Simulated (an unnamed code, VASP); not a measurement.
# BeAsI5 at 2 levels of theory: results, times and hardware

The system is a crystal of composition BeAsI5. A relaxation of cell and atoms at the r²SCAN+rVV10 level (7 atoms, 6×6×2 k mesh) needed 64 s in the unnamed code, on 4 threads of an Arm Neoverse V2.

Starting cell: 7 atoms, space group P4/mmm, edges of 4.802, 4.802 and 9.919 Å, angles of 90°, 32.68 Å³ per atom. Relaxation of cell and atoms, run with the unnamed code. Settings: plane waves to 500 eV with PAW; a 6×6×2 k mesh; no spin polarisation. r²SCAN+rVV10 took 64 s on 4 threads of an Arm Neoverse V2. Result: relaxed volume 34.94 Å³/atom, no gap.

The cell is the same as at the start above. Single point with forces and stress, run with VASP 6.6.1. Settings: plane waves to 600 eV with PAW (As, Be, I); a 4×4×2 k mesh; no spin polarisation; PBEsol. Result: no gap, pressure 0.0 GPa.

The r²SCAN+rVV10 run was launched with `dft run input.yaml --threads 4 --pin off --max-ram 4608MiB --backend cpu --events-out ev --progress --plain --runs-dir out`.

Each time is the wall time of a single run on a shared host, where other jobs can slow it. The times of the unnamed code are those of a development build of December 2026. Results belong to these settings; their convergence is not shown here.
